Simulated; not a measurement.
# What PBE and CCSD(T) cost for C2HBO

C2HBO has 5 atoms, and is taken here as neutral and with spin multiplicity 1. A run at the CCSD(T)/def2-TZVPP level (138 basis functions) finished in 12 s, on 2 threads of an Arm Neoverse V2.

Neighbour distances: C–O 1.16 Å, C–C 1.28 Å, B–C 1.34 Å, B–H 1.17 Å. Single points, computed with an electronic-structure code. Settings: def2-TZVPP (138 functions). Hardware for each run: 2 threads of an Arm Neoverse V2.

| Method | Energy (hartree) | Correlation energy (hartree) | HOMO–LUMO gap (eV) | Wall time | Notes |
| --- | --- | --- | --- | --- | --- |
| PBE-D4 | −176.68753 | – | – | 0.95 s |  |
| r²SCAN-D4 | −176.79891 | – | – | 1.9 s |  |
| B3LYP-D4 | −176.90758 | – | – | 1.2 s |  |
| PBE0-D4 | −176.68283 | – | 6.13 | 1.1 s |  |
| ωB97M-V | −176.83432 | – | – | 3.6 s |  |
| CCSD(T) | −176.52043 | −0.65031 | – | 12 s | 4 frozen orbitals |

On like hardware and at like settings, ωB97M-V took about 1.9 times as long as r²SCAN-D4, and CCSD(T) about 6.2 times.

The CCSD(T) run was launched with `dft run in.yaml --threads 2 --pin off --events-out ev --progress --plain --max-ram 4352MiB`.

Times are wall-clock times, each measured once on a host shared with other jobs, which makes it rough. The program was a development build of December 2026, and later builds may differ in speed. Unless noted, its times include a search for a lower state from other starts. Results belong to these settings; their convergence is not shown here.
